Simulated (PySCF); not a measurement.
# Timings for C7H11F: TPSS and PBE0

C7H11F (SMILES FC1C=CCCCC1) has 19 atoms, and is taken here as neutral and with spin multiplicity 1. An NMR calculation at the PBE0/pcSseg-1 level (191 basis functions) needed 27 s in PySCF, on 1 thread of an Arm Neoverse V1.

Neighbour distances: C–F 1.39 Å, C–C 1.32 to 1.53 Å, C–H 1.08 to 1.10 Å. NMR calculation, computed with PySCF 2.14.0 (with in-house routines). Settings: pcSseg-1 (191 functions); density fitting; continuum solvent, acetonitrile. PBE0 took 27 s on 1 thread of an Arm Neoverse V1. Result: mean C shielding 115.1 ppm, mean H shielding 28.60 ppm, HOMO–LUMO gap 7.56 eV.

The geometry is the same as above. Single point, run with PySCF 2.14.0 (with in-house routines). Settings: cc-pVDZ (167 functions); density fitting; continuum solvent, chloroform. TPSS took 22 s on 1 thread of an Arm Neoverse V1. Result: energy −373.26289 hartree, HOMO–LUMO gap 5.63 eV, dipole 2.40 D.

Times are wall-clock times, each measured once on a host shared with other jobs, which makes it rough. Results belong to these settings; their convergence is not shown here.
